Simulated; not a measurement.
# How long does HSE06 take for HfSi95C96?

The system is a supercell of composition HfSi95C96. A run at the HSE06 level (192 atoms, 1×1×1 shifted k mesh) finished in 2.1 min, on one NVIDIA GB300 GPU and 8 threads of an Arm Neoverse V2. Every run below took under five minutes.

Cell: 192 atoms, edges of 12.312, 15.994 and 10.076 Å, angles of 90°, 10.33 Å³ per atom. Single point with forces, populations and analysis of states, run with an electronic-structure code. Settings: plane waves to 420 eV with PAW; a 1×1×1 shifted k mesh; no spin polarisation; symmetry off. HSE06 took 2.1 min on one NVIDIA GB300 GPU and 8 threads of an Arm Neoverse V2. Result: gap 3.54 eV, largest force 0.132 eV/Å.

Starting cell: 192 atoms, edges of 12.312, 15.994 and 10.076 Å, angles of 90°, 10.33 Å³ per atom. Its atoms' positions may differ from those above. Relaxation of the atoms, computed with an electronic-structure code. Further output: populations. Settings: plane waves to 420 eV with PAW; a 1×1×1 shifted k mesh; no spin polarisation; symmetry off. PBEsol took 15 s on one NVIDIA GB300 GPU and 8 threads of an Arm Neoverse V2. Result: gap 2.49 eV.

The HSE06 run was launched with `dft run in.yaml --threads 8 --pin off --max-ram 118750MiB --runs-dir r --events-out ev --progress --plain --backend cuda --devices 0,`.

Times are wall-clock times, each measured once on a shared host, where other jobs can slow it. Other jobs may have used the GPU too. The program was a development build of December 2026, and later builds may differ in speed. Gaps lie between the cell's highest filled and lowest empty level on the k mesh. Results belong to these settings; their convergence is not shown here.
